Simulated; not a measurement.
# LaSc2N3: results and run times by method

The system is a crystal of composition LaSc2N3. A run at the r²SCAN level (6 atoms, 10×10×10 k mesh) took 15 s, on 2 threads of an AMD EPYC 7R13 (Zen 3). Every run below took under five minutes.

Cell: 6 atoms, space group I4/mmm, edges of 7.603 Å, angles of 153.9°, 153.9° and 37.3°, 14.19 Å³ per atom. Single points with forces, stress and bands on a path, run with an electronic-structure code. Settings: a 10×10×10 k mesh; no spin polarisation. Each one ran with 2 threads of an AMD EPYC 7R13 (Zen 3).

| Method | Basis | Gap (eV) | Pressure (GPa) | Largest force (eV/Å) | Wall time | Notes |
| --- | --- | --- | --- | --- | --- | --- |
| PBE | PAW, 420 eV | none | 0.8 | 0.102 | 9.2 s | also fields on a grid |
| r²SCAN | PAW, 500 eV | none | 0.0 | 0.000 | 15 s |  |

No ratio is drawn from the two times, since the runs differ in settings.

Starting cell: 6 atoms, space group I4/mmm, edges of 7.632 Å, angles of 154°, 154° and 37.2°, 14.27 Å³ per atom. Relaxation of cell and atoms, run with an electronic-structure code. Settings: plane waves to 500 eV with PAW; a 10×10×10 k mesh; no spin polarisation. r²SCAN took 70 s on 2 threads of an AMD EPYC 7R13 (Zen 3). Result: relaxed volume 14.19 Å³/atom, no gap.

The r²SCAN (single point) run was launched with `dft run input.yaml --threads 2 --pin off --max-ram 29491MiB --backend cpu --events-out ev --progress --plain --runs-dir out`.

Times are wall-clock times, each measured once on a shared host, where other jobs can slow it. The program was a development build of December 2026, and later builds may differ in speed. Results belong to these settings; their convergence is not shown here.
